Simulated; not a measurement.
# InAlSb2: results and run times by method

The system is a crystal of composition InAlSb2. A run at the HSE06 level (8 atoms, 4×4×2 k mesh) took 3.7 min, on 4 threads of an Intel Xeon Platinum 8488C (Sapphire Rapids).

Cell: 8 atoms, space group Cm, edges of 7.783, 7.783 and 7.791 Å, angles of 99.5°, 99.5° and 33.6°, 32.15 Å³ per atom. Single points with forces, stress and bands on a path, run with an electronic-structure code. Settings: no spin polarisation. Each run used 4 threads of an Intel Xeon Platinum 8488C (Sapphire Rapids).

| Method | Basis | k mesh | Gap (eV) | Pressure (GPa) | Largest force (eV/Å) | Wall time | Notes |
| --- | --- | --- | --- | --- | --- | --- | --- |
| PBE | PAW, 420 eV | 6×6×4 | 0.46 | 1.3 | 0.053 | 19 s |  |
| r²SCAN | PAW, 500 eV | 6×6×4 | 0.94 | 0.0 | 0.001 | 26 s | also fields on a grid |
| HSE06 | PAW, 420 eV | 4×4×2 | 1.19 | −0.2 | 0.028 | 3.7 min | also fields on a grid |
| PBE0 | PAW, 420 eV | 4×4×2 | 1.79 | −0.4 | 0.039 | 4.1 min |  |

No ratio to PBE is drawn for r²SCAN, HSE06 or PBE0, since the runs differ in settings.

Starting cell: 16 atoms, space group Cm, edges of 7.725, 7.725 and 8.920 Å, angles of 90°, 106.8° and 99.6°, 31.37 Å³ per atom. Relaxations of cell and atoms, computed with an electronic-structure code. Settings: a 4×4×4 k mesh; no spin polarisation.

| Method | Basis | Relaxed volume (Å³/atom) | Gap (eV) | Wall time | Hardware |
| --- | --- | --- | --- | --- | --- |
| PBE | PAW (an earlier set), 420 eV | 33.11 | 0.27 | 2.9 min | 8 threads, Intel Xeon Platinum 8259CL (Cascade Lake) |
| r²SCAN | PAW (an earlier set), 500 eV | 32.16 | 0.94 | 4.7 min | 8 threads, AMD EPYC 7R43 (Zen 3) |

No ratio is drawn from the two times, since the runs differ in hardware and settings.

The HSE06 run was launched with `dft run input.yaml --threads 4 --pin off --max-ram 6451MiB --backend cpu --events-out ev --progress --plain --runs-dir out`.

Each time is the wall time of a single run on a shared host, where other jobs can slow it. The program was a development build of December 2026, and later builds may differ in speed. Gaps are read on the k mesh, which can miss the band edges. Results belong to these settings; their convergence is not shown here.
